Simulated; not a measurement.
C5H9N at 2 levels of theory: results, times and hardware

C5H9N (SMILES [C-]#[N+]C(C)(C)C) has 15 atoms, and is taken here as neutral and with spin multiplicity 3, which need not be its ground state. A run at the B3LYP/6-31G* level (108 basis functions) took 5.6 min, on 1 thread of an Arm Neoverse V2. Every run below took under ten minutes.

Neighbour distances: C–N 1.16 to 1.43 Å, C–C 1.53 Å, C–H 1.09 Å. Single points, run with an electronic-structure code. Settings: unrestricted. Hardware for each run: 1 thread of an Arm Neoverse V2.

Method  Basis                   Energy (hartree)  Wall time
HF      3-21G (72 functions)    −247.43283        27 s
B3LYP   6-31G* (108 functions)  −250.44119        5.6 min

No cost ratio is given, since the runs differ in settings. ⟨S²⟩ of the unrestricted determinant reaches 2.16, against 2.00 for a pure spin state.

The B3LYP/6-31G* run was launched with:
    dft run input.yaml --threads 1 --pin off --max-ram 3480MiB --events-out events.jsonl --progress --plain --runs-dir runs

Each time is the wall time of a single run on a host shared with other jobs, which makes it rough. The times of the program are those of a development build of December 2026. Unless noted, its times include a search for a lower state from other starts. The results hold for the settings shown, and need not be converged.
